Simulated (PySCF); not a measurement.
# C5H5BCl2O: results and run times by method

C5H5BCl2O (SMILES Cc1ccc(B(Cl)Cl)o1) has 14 atoms, and is taken here as neutral and with spin multiplicity 1. A TDDFT calculation at the B3LYP/def2-SVPD level (237 basis functions) took 41 s in PySCF, on 1 thread of an Intel Xeon at 2.6 GHz. Every run below took under a minute.

Neighbour distances include: B–Cl 1.72 to 1.73 Å, C–O 1.34 to 1.37 Å, C–C 1.37 to 1.48 Å, B–C 1.53 Å. TDDFT calculations with polarisability, run with PySCF 2.14.0 (with in-house routines). Settings: def2-SVPD (237 functions); density fitting.

| Method | Lowest singlet excitation (eV) | HOMO–LUMO gap (eV) | Wall time | Hardware | Notes |
| --- | --- | --- | --- | --- | --- |
| B3LYP | 4.52 | 4.74 | 41 s | 1 thread, Intel Xeon at 2.6 GHz | 8 singlets and 3 triplets |
| PBE0 | 4.58 | 5.09 | 41 s | 1 thread, Arm Neoverse V1 | 6 singlets and 2 triplets |

No cost ratio is given, since the runs differ in hardware and settings.

Times are wall-clock times, each measured once on a shared host, where other jobs can slow it. Results belong to these settings; their convergence is not shown here.
